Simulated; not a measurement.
# The cost of calculations on SnGeSiH2O

SnGeSiH2O has 6 atoms, and is taken here as neutral and with spin multiplicity 1. A run at the CCSD(T)/def2-SVP level (100 basis functions) took 41 s, on 1 thread of an Arm Neoverse N1.

Neighbour distances include: Sn–Ge 2.88 Å, Sn–Si 2.55 Å, Ge–Si 2.56 Å, Ge–O 1.89 Å. Single points, run with an electronic-structure code. Settings: core potential. Each run used 1 thread of an Arm Neoverse N1.

| Method | Basis | Energy (hartree) | Correlation energy (hartree) | HOMO–LUMO gap (eV) | Dipole (D) | Wall time | Notes |
| --- | --- | --- | --- | --- | --- | --- | --- |
| PBE0 | def2-TZVPD (211 functions) | −2656.84543 | – | 3.47 | 1.68 | 40 s | also forces |
| MP2 | def2-TZVPP (199 functions) | −2654.63979 | −0.91329 | – | – | 32 s | 19 frozen orbitals |
| CCSD(T) | def2-SVP (100 functions) | −2653.89334 | −0.64715 | – | – | 41 s | 19 frozen orbitals |

No ratio to PBE0/def2-TZVPD is drawn for MP2/def2-TZVPP or CCSD(T)/def2-SVP, since the runs differ in settings.

The CCSD(T)/def2-SVP run was launched with `dft run input.yaml --threads 1 --pin off --max-ram 2610MiB --events-out events.jsonl --progress --plain --runs-dir runs`.

Times are wall-clock times, each measured once on a shared host, where other jobs can slow it. The times of the program are those of a development build of December 2026. Unless noted, its times include a search for a lower state from other starts. The results hold for the settings shown, and need not be converged.
